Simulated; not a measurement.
# What HF and r²SCAN cost for CH5AlBeO2

CH5AlBeO2 has 10 atoms, and is taken here as neutral and with spin multiplicity 1. A run at the r²SCAN-D4/def2-SVP level (94 basis functions) took 1.5 s, on 2 threads of an Arm Neoverse V2. Every run below took under ten seconds.

Neighbour distances include: Al–O 1.67 Å, Al–C 2.11 Å, C–O 1.12 Å, Be–O 1.42 Å. No bond of normal length joins CH3AlBeO2, H and H, which come within 0.79 Å. Single points, run with an electronic-structure code. Each run used 2 threads of an Arm Neoverse V2.

| Method | Basis | Energy (hartree) | Wall time | Notes |
| --- | --- | --- | --- | --- |
| r²SCAN-D4 | def2-SVP (94 functions) | −448.39311 | 1.5 s | no search from other starts |
| HF | STO-3G (34 functions) | −441.49848 | 0.20 s |  |

No ratio is drawn from the two times, since the runs differ in settings.

The r²SCAN-D4/def2-SVP run was launched with `dft run input.yaml --threads 2 --pin off --max-ram 4350MiB --events-out events.jsonl --progress --plain --runs-dir runs`.

Times are wall-clock times, each measured once on a shared host, where other jobs can slow it. The program was a development build of December 2026, and later builds may differ in speed. Unless noted, its times include a search for a lower state from other starts. The results hold for the settings shown, and need not be converged.
